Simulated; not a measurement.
# What PBE and r²SCAN cost for YRhIn5

The system is a crystal of composition YRhIn5. A relaxation of cell and atoms at the r²SCAN level (7 atoms, 8×8×6 k mesh) took 3.3 min, on 2 threads of an Arm Neoverse V1. Every run below took under five minutes.

Starting cell: 7 atoms, space group P4/mmm, edges of 4.675, 4.675 and 7.508 Å, angles of 90°, 23.44 Å³ per atom. Relaxations of cell and atoms, run with an electronic-structure code. Settings: an 8×8×6 k mesh; no spin polarisation. Each one ran with 2 threads of an Arm Neoverse V1.
- LDA (plane waves to 420 eV with PAW): 2.2 min; relaxed volume 21.52 Å³/atom, no gap
- PBE-D3(BJ) (plane waves to 420 eV with PAW): 93 s; relaxed volume 22.52 Å³/atom, no gap
- r²SCAN (plane waves to 500 eV with PAW): 3.3 min; relaxed volume 22.80 Å³/atom, no gap

No ratio to PBE-D3(BJ) is drawn for r²SCAN, since the runs differ in settings.

The r²SCAN run was launched with `dft run input.yaml --threads 2 --pin off --max-ram 5120MiB --backend cpu --events-out ev --progress --plain --runs-dir out`.

Each time is the wall time of a single run on a shared host, where other jobs can slow it. The program was a development build of December 2026, and later builds may differ in speed. The results hold for the settings shown, and need not be converged.
